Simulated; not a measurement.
# What PBE and CCSD(T) cost for LiAlNHF

LiAlNHF (SMILES [Li][N][AlH][F]) has 5 atoms, and is taken here as neutral and with spin multiplicity 2. A run at the CCSD(T)/def2-TZVPP level (137 basis functions) took 4.3 min, on 2 threads of an Arm Neoverse V2. Every run below took under five minutes.

Neighbour distances: Al–F 1.65 Å, Al–N 1.73 Å, Li–N 1.64 Å, Al–H 1.49 Å. The geometry need not be a minimum. Single points with forces, run with an electronic-structure code. Settings: def2-TZVPP (137 functions); unrestricted. Each run used 2 threads of an Arm Neoverse V2.

| Method | Energy (hartree) | Correlation energy (hartree) | Dipole (D) | Wall time | Notes |
| --- | --- | --- | --- | --- | --- |
| PBE-D4 | −404.93792 | – | 7.45 | 4.0 s |  |
| r²SCAN-D4 | −405.16049 | – | 7.65 | 12 s |  |
| PBE0-D4 | −404.96627 | – | 7.58 | 6.5 s |  |
| ωB97M-V | −405.19814 | – | 7.51 | 26 s |  |
| CCSD(T) | −404.55390 | −0.57415 | – | 4.3 min | 7 frozen orbitals |

No ratio to PBE-D4 is drawn for the higher levels, because of different settings or searches for a lower state.

The CCSD(T) run was launched with `dft run in.yaml --threads 2 --pin off --events-out ev --progress --plain --max-ram 3481MiB`.

Each time is the wall time of a single run on a host shared with other jobs, which makes it rough. The program was a development build of December 2026, and later builds may differ in speed. Unless noted, its times include a search for a lower state from other starts. The results hold for the settings shown, and need not be converged.
